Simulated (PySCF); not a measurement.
# How long does B3LYP take for AlSiAsH8O?

AlSiAsH8O (SMILES [SiH3][O][AlH2-][AsH3+]) has 12 atoms, and is taken here as neutral and with spin multiplicity 1. An NMR calculation at the B3LYP/pcSseg-2 level (297 basis functions) finished in 54 s in PySCF, on 1 thread of an Arm Neoverse V1.

Neighbour distances include: Al–As 2.68 Å, Si–O 1.63 Å, Al–O 1.72 Å, As–H 1.51 Å. NMR calculations, run with PySCF 2.14.0 (with in-house routines). Settings: pcSseg-2 (297 functions); density fitting. Hardware for each run: 1 thread of an Arm Neoverse V1.
- B97-D: 57 s; mean H shielding 27.03 ppm, HOMO–LUMO gap 5.05 eV
- PBE: 61 s; mean H shielding 26.65 ppm, HOMO–LUMO gap 4.91 eV
- B3LYP: 54 s; mean H shielding 27.07 ppm, HOMO–LUMO gap 6.64 eV
- PBE0: 43 s; mean H shielding 26.85 ppm, HOMO–LUMO gap 7.02 eV
- WP04: 41 s; mean H shielding 27.90 ppm, HOMO–LUMO gap 6.49 eV

With matching settings and hardware, B3LYP took about 0.89 times as long as PBE. A ratio under one can come from fewer iterations or a quieter host. No ratio to PBE is drawn for PBE0 or WP04, because of possibly different loads on the hosts.

Times are wall-clock times, each measured once on a host shared with other jobs, which makes it rough. The results hold for the settings shown, and need not be converged.
